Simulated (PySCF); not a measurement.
# C3H11B2NO: results and run times by method

C3H11B2NO (SMILES BN[BH2-][O+]=C(C)C) has 18 atoms, and is taken here as neutral and with spin multiplicity 1. A run at the ωB97X-D3(BJ)/ma-def2-TZVP level (311 basis functions) took 25 s in PySCF, on 1 thread of an Arm Neoverse V2.

Neighbour distances include: C–O 1.23 Å, B–O 1.67 Å, B–N 1.40 to 1.50 Å, C–C 1.49 Å. Single points, computed with PySCF 2.14.0 (with in-house routines). Settings: ma-def2-TZVP (311 functions); density fitting. Each run used 1 thread of an Arm Neoverse V2.
- BP86-D3(BJ): 46 s; energy −300.78587 hartree, HOMO–LUMO gap 3.17 eV, dipole 6.83 D
- ωB97X-D3(BJ): 25 s; energy −300.92184 hartree, HOMO–LUMO gap 10.25 eV, dipole 7.01 D

At the same numerical settings on the same kind of machine, ωB97X-D3(BJ) took about 0.54 times as long as BP86-D3(BJ). A ratio under one can come from fewer iterations or a quieter host.

Times are wall-clock times, each measured once on a shared host, where other jobs can slow it. The results hold for the settings shown, and need not be converged.
